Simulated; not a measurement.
# CH6Al2BF: results and run times by method

CH6Al2BF has 11 atoms, and is taken here as neutral and with spin multiplicity 1. A run at the r²SCAN-D4/def2-SVP level (108 basis functions) needed 1.8 s, on 2 threads of an Arm Neoverse V2. Every run below took under ten seconds.

Neighbour distances include: Al–Al 2.61 Å, Al–F 1.65 Å, Al–C 2.12 to 2.14 Å, B–C 1.39 Å. Single points, computed with an electronic-structure code. Each one ran with 2 threads of an Arm Neoverse V2.
- r²SCAN-D4 (def2-SVP, 108 functions; no search from other starts): 1.8 s; energy −650.86813 hartree
- HF (STO-3G, 39 functions): 0.14 s; energy −641.28961 hartree

No ratio is drawn from the two times, since the runs differ in settings.

The r²SCAN-D4/def2-SVP run was launched with `dft run input.yaml --threads 2 --pin off --max-ram 4350MiB --events-out events.jsonl --progress --plain --runs-dir runs`.

Each time is the wall time of a single run on a shared host, where other jobs can slow it. The times of the program are those of a development build of December 2026. Unless noted, its times include a search for a lower state from other starts. Results belong to these settings; their convergence is not shown here.
